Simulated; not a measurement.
# Timings for CH2CaMgSi: HF and r²SCAN

CH2CaMgSi has 6 atoms, and is taken here as neutral and with spin multiplicity 1. A run at the r²SCAN-D4/def2-SVP level (84 basis functions) finished in 3.6 s, on 1 thread of an Intel Xeon Platinum 8375C (Ice Lake).

Neighbour distances include: Ca–Si 3.38 Å, Ca–C 2.34 Å, Mg–Si 2.63 Å, Si–C 1.75 Å. Single points, run with an electronic-structure code. Hardware for each run: 1 thread of an Intel Xeon Platinum 8375C (Ice Lake).
- r²SCAN-D4 (def2-SVP, 84 functions; no search from other starts): 3.6 s; energy −1205.94936 hartree
- HF (STO-3G, 38 functions): 0.52 s; energy −1190.93190 hartree

No ratio is drawn from the two times, since the runs differ in settings.

The r²SCAN-D4/def2-SVP run was launched with `dft run input.yaml --threads 1 --pin off --max-ram 2610MiB --events-out events.jsonl --progress --plain --runs-dir runs`.

Each time is the wall time of a single run on a host shared with other jobs, which makes it rough. The times of the program are those of a development build of December 2026. Unless noted, its times include a search for a lower state from other starts. Results belong to these settings; their convergence is not shown here.
